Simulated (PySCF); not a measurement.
# Timings for C5H7PrS2: M06-L and ωB97X

C5H7PrS2 has 15 atoms, and is taken here with a charge of +1 and with spin multiplicity 1. A run at the ωB97X level (171 basis functions) took 16 s in PySCF, on 4 threads of an Arm Neoverse V2, building on an earlier run.

Neighbour distances include: Pr–S 2.54 Å, Pr–C 2.58 to 2.60 Å, C–C 1.42 Å, S–H 1.36 Å. Single points with forces, computed with PySCF 2.14.0. Settings: Pr lcecp-2-SVP with ECP47, C def2-SVP, H def2-SVP, S def2-SVP (171 functions); density fitting; one f electron in the core, outside the multiplicity; started from an earlier run. Each one ran with 4 threads of an Arm Neoverse V2.
- M06-L: 19 s; energy −1029.86866 hartree, HOMO–LUMO gap 3.15 eV
- ωB97X: 16 s; energy −1029.80438 hartree, HOMO–LUMO gap 8.51 eV

No cost ratio is given, because of a start from an earlier run.

The ωB97X run was launched with `OMP_NUM_THREADS=4 python run.py`.

Times are wall-clock times, each measured once on a host shared with other jobs, which makes it rough. The results hold for the settings shown, and need not be converged.
